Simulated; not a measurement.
AgZnSiH3S at 2 levels of theory: results, times and hardware

AgZnSiH3S has 7 atoms, and is taken here as neutral and with spin multiplicity 1. A run at the r²SCAN-D4/def2-SVP level (113 basis functions) took 3.3 s, on 2 threads of an Arm Neoverse V1. Every run below took under ten seconds.

Neighbour distances include: Ag–Zn 2.52 Å, Ag–S 2.71 Å, Ag–Si 2.45 Å, Si–S 2.17 Å. Single points, run with an electronic-structure code. Each run used 2 threads of an Arm Neoverse V1.

Method     Basis                     Energy (hartree)  Wall time  Notes
r²SCAN-D4  def2-SVP (113 functions)  −2615.29606       3.3 s      no search from other starts; core potential
HF         STO-3G (66 functions)     −7584.25399       9.0 s

No cost ratio is given, since the runs differ in settings.

The r²SCAN-D4/def2-SVP run was launched with:
    dft run input.yaml --threads 2 --pin off --max-ram 4350MiB --events-out events.jsonl --progress --plain --runs-dir runs

Times are wall-clock times, each measured once on a shared host, where other jobs can slow it. The times of the program are those of a development build of December 2026. Unless noted, its times include a search for a lower state from other starts. The results hold for the settings shown, and need not be converged.
